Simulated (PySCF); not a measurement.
# What OLYP and PBE0 cost for C8H9O

C8H9O (SMILES [CH2+]c1cccc(OC)c1) has 18 atoms, and is taken here with a charge of +1 and with spin multiplicity 1. An NMR calculation at the PBE0/pcSseg-1 level (198 basis functions) took 37 s in PySCF, on 1 thread of an Arm Neoverse V2. Every run below took under a minute.

Neighbour distances: C–O 1.32 to 1.42 Å, C–C 1.37 to 1.44 Å, C–H 1.08 to 1.09 Å. NMR calculations, computed with PySCF 2.14.0 (with in-house routines). Settings: pcSseg-1 (198 functions); density fitting. Each run used 1 thread of an Arm Neoverse V2.
- OLYP (continuum solvent, dimethylsulfoxide): 22 s; mean C shielding 40.9 ppm, mean H shielding 24.49 ppm, HOMO–LUMO gap 1.28 eV
- BHandHLYP (also field gradients and a triplet excitation): 23 s; mean C shielding 35.2 ppm, mean H shielding 24.54 ppm, HOMO–LUMO gap 4.66 eV
- PBE0 (also field gradients, a triplet excitation and fields on a grid): 37 s; mean C shielding 37.6 ppm, mean H shielding 24.41 ppm, HOMO–LUMO gap 2.84 eV

No ratio to OLYP is drawn for BHandHLYP or PBE0, since the runs differ in settings.

Each time is the wall time of a single run on a host shared with other jobs, which makes it rough. Results belong to these settings; their convergence is not shown here.
